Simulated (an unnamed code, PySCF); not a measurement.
# What r²SCAN cost for C3H4F2S

C3H4F2S (SMILES FCC(=S)CF) has 10 atoms, and is taken here as neutral and with spin multiplicity 1.

Neighbour distances: C–S 1.62 Å, C–F 1.37 Å, C–C 1.50 Å, C–H 1.09 to 1.10 Å. Single points, computed with the unnamed code. Each run used 2 threads of an Intel Xeon.

| Method | Basis | Energy (hartree) | Wall time | Notes |
| --- | --- | --- | --- | --- |
| r²SCAN-D4 | def2-SVP (108 functions) | −714.01410 | 3.6 s | no search from other starts |
| HF | STO-3G (38 functions) | −703.72826 | 0.89 s |  |

No cost ratio is given, since the runs differ in settings.

Another geometry was used too. Neighbour distances: C–S 1.62 Å, C–F 1.37 Å, C–C 1.50 to 1.51 Å, C–H 1.09 to 1.10 Å. NMR calculation with field gradients, run with PySCF 2.14.0 (with in-house routines). Settings: pcSseg-1 (129 functions); density fitting; PBE0. Result: mean C shielding 34.4 ppm, mean H shielding 26.05 ppm, HOMO–LUMO gap 4.12 eV.

The r²SCAN-D4/def2-SVP run was launched with `dft run input.yaml --threads 2 --pin off --max-ram 4350MiB --events-out events.jsonl --progress --plain --runs-dir runs`.

Each time is the wall time of a single run on a shared host, where other jobs can slow it. The unnamed code was a development build of December 2026, and later builds may differ in speed. Unless noted, its times include a search for a lower state from other starts. The results hold for the settings shown, and need not be converged.
